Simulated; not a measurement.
# What HF and r²SCAN cost for AlBSiNH3

AlBSiNH3 has 7 atoms, and is taken here as neutral and with spin multiplicity 1. A run at the r²SCAN-D4/def2-SVP level (79 basis functions) needed 0.65 s, on 2 threads of an Intel Xeon 6975P-C (Granite Rapids).

Neighbour distances include: Al–Si 2.51 Å, Si–N 1.71 Å, Al–N 2.25 Å, Al–B 2.04 Å. Single points, computed with an electronic-structure code. Each run used 2 threads of an Intel Xeon 6975P-C (Granite Rapids).
- r²SCAN-D4 (def2-SVP, 79 functions; no search from other starts): 0.65 s; energy −612.91171 hartree, HOMO–LUMO gap 2.02 eV
- HF (STO-3G, 31 functions): 0.10 s; energy −604.35555 hartree

No ratio is drawn from the two times, since the runs differ in settings.

The r²SCAN-D4/def2-SVP run was launched with `dft run input.yaml --threads 2 --pin off --max-ram 4350MiB --events-out events.jsonl --progress --plain --runs-dir runs`.

Each time is the wall time of a single run on a host shared with other jobs, which makes it rough. The program was a development build of December 2026, and later builds may differ in speed. Unless noted, its times include a search for a lower state from other starts. Results belong to these settings; their convergence is not shown here.
